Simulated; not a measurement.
# The cost of calculations on La35YO54

The system is a supercell of composition La35YO54 with a charge of −1 per cell. A run at the HSE06 level (90 atoms, 1×1×1 k mesh) finished in 22 min, on 8 threads of an Arm Neoverse V1, building on an earlier run.

Cell: 90 atoms, edges of 11.822, 11.822 and 12.376 Å, angles of 90°, 90° and 120°, 16.64 Å³ per atom. Single points with forces, computed with an electronic-structure code. Settings: a 1×1×1 k mesh; spin-polarised; total moment held.

| Method | Basis | Gap (eV) | Largest force (eV/Å) | Net moment (μB) | Wall time | Hardware | Notes |
| --- | --- | --- | --- | --- | --- | --- | --- |
| PBE | PAW (an earlier set), 420 eV | 0.41 | 0.026 | 1.00 | 2.8 s | 1 × NVIDIA H100 + 4 threads, AMD EPYC 7R13 (Zen 3) | started from an earlier run |
| r²SCAN | PAW (an earlier set), 500 eV | 0.48 | 0.097 | 1.00 | 7.0 s | 1 × NVIDIA H100 + 4 threads, AMD EPYC 7R13 (Zen 3) |  |
| HSE06 | PAW (an earlier set), 420 eV | 0.87 | 0.289 | 1.00 | 22 min | 8 threads, Arm Neoverse V1 | started from an earlier run; also populations, field gradients and analysis of states |
| HSE06 | PAW (an earlier set), 420 eV | 0.87 | 0.289 | 1.00 | 88 s | 1 × NVIDIA H100 + 4 threads, AMD EPYC 7R13 (Zen 3) | started from an earlier run; also populations, field gradients and analysis of states |

No ratio to PBE is drawn for r²SCAN, HSE06 (CPU) or HSE06 (GPU), since the runs differ in hardware or settings. From PBE to HSE06 (CPU) the gap goes from 0.41 to 0.87 eV.

The HSE06 (CPU) run was launched with `dft run input.yaml --threads 8 --pin off --max-ram 19783MiB --backend cpu --events-out ev --progress --plain --runs-dir out`.

Times are wall-clock times, each measured once on a host shared with other jobs, which makes it rough. Other jobs may have used the GPU too. The program was a development build of December 2026, and later builds may differ in speed. With spin, its times can include a search for a lower state. Gaps lie between the cell's highest filled and lowest empty level on the k mesh. The results hold for the settings shown, and need not be converged.
